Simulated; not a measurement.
# Timings for C2H8BiN: PBE, PBE0 and more

C2H8BiN has 12 atoms, and is taken here with a charge of +1 and with spin multiplicity 2. A run at the PBE0-D4/def2-TZVP level (191 basis functions) finished in 9.5 s, on 4 threads of an Intel Xeon at 2.5 GHz, building on an earlier run. Every run below took under a minute.

Neighbour distances: Bi–N 2.21 Å, C–N 1.45 Å, Bi–H 1.82 to 1.84 Å, C–H 1.11 to 1.12 Å. Single points, run with an electronic-structure code. Settings: def2-TZVP (191 functions); unrestricted; no search from other starts; core potential; started from an earlier run. Each one ran with 4 threads of an Intel Xeon at 2.5 GHz.

| Method | Energy (hartree) | Wall time |
| --- | --- | --- |
| PBE-D4 | −349.98752 | 6.5 s |
| r²SCAN-D4 | −350.15374 | 10 s |
| PBE0-D4 | −349.97422 | 9.5 s |

No ratio to PBE-D4 is drawn for r²SCAN-D4 or PBE0-D4, because of a start from an earlier run.

The PBE0-D4 run was launched with `dft run in.yaml --threads 4 --pin off --events-out ev --progress --plain --max-ram 3916MiB`.

Each time is the wall time of a single run on a shared host, where other jobs can slow it. The times of the program are those of a development build of December 2026. Results belong to these settings; their convergence is not shown here.
